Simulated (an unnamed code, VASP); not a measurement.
InBi3Se6: results and run times by method

The system is a crystal of composition InBi3Se6. A relaxation of cell and atoms at the r²SCAN+rVV10 level (10 atoms, 4×4×4 k mesh) took 50 s in the unnamed code, on 4 threads of an Arm Neoverse V1.

Starting cell: 10 atoms, space group Fm-3m, edges of 7.410 Å, angles of 60°, 28.77 Å³ per atom. Relaxation of cell and atoms, run with the unnamed code. Settings: plane waves to 500 eV with PAW; a 4×4×4 k mesh; no spin polarisation. r²SCAN+rVV10 took 50 s on 4 threads of an Arm Neoverse V1. Result: relaxed volume 29.12 Å³/atom, no gap.

The cell is the same as at the start above. Single point with forces and stress, computed with VASP 6.6.1. Settings: plane waves to 500 eV with PAW (Bi_d, In_d, Se); a 4×4×4 k mesh; no spin polarisation; PBEsol. Result: no gap, pressure 0.0 GPa.

A busy host probably lengthened the run of PBEsol.

The r²SCAN+rVV10 run was launched with:
    dft run input.yaml --threads 4 --pin off --max-ram 4608MiB --backend cpu --events-out ev --progress --plain --runs-dir out

Each time is the wall time of a single run on a host shared with other jobs, which makes it rough. The unnamed code was a development build of December 2026, and later builds may differ in speed. The results hold for the settings shown, and need not be converged.
